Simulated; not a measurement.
# The cost of calculations on Pb2Se3

Pb2Se3 has 5 atoms, and is taken here as neutral and with spin multiplicity 5, which need not be its ground state. A run at the MP2/def2-TZVP level (244 basis functions) took 47 s, on 4 threads of an Arm Neoverse V1, building on an earlier run.

Neighbour distances: Pb–Se 2.76 to 3.08 Å. Single points, computed with an electronic-structure code. Settings: def2-TZVP (244 functions); unrestricted; no search from other starts; core potential; started from an earlier run. Each run used 4 threads of an Arm Neoverse V1.

| Method | Energy (hartree) | Correlation energy (hartree) | Wall time | Notes |
| --- | --- | --- | --- | --- |
| PBE-D4 | −7589.51800 | – | 27 s |  |
| B97M-V | −7589.17542 | – | 2.4 min |  |
| r²SCAN-D4 | −7590.65894 | – | 75 s |  |
| PBE0-D4 | −7589.66229 | – | 39 s |  |
| r²SCAN0-D4 | −7590.50799 | – | 62 s |  |
| MP2 | −7584.83982 | −1.56127 | 47 s | 35 frozen orbitals |

No ratio to PBE-D4 is drawn for the higher levels, because of a start from an earlier run.

The MP2 run was launched with `dft run in.yaml --threads 4 --pin off --events-out ev --progress --plain --max-ram 4787MiB`.

Each time is the wall time of a single run on a shared host, where other jobs can slow it. The times of the program are those of a development build of December 2026. Results belong to these settings; their convergence is not shown here.
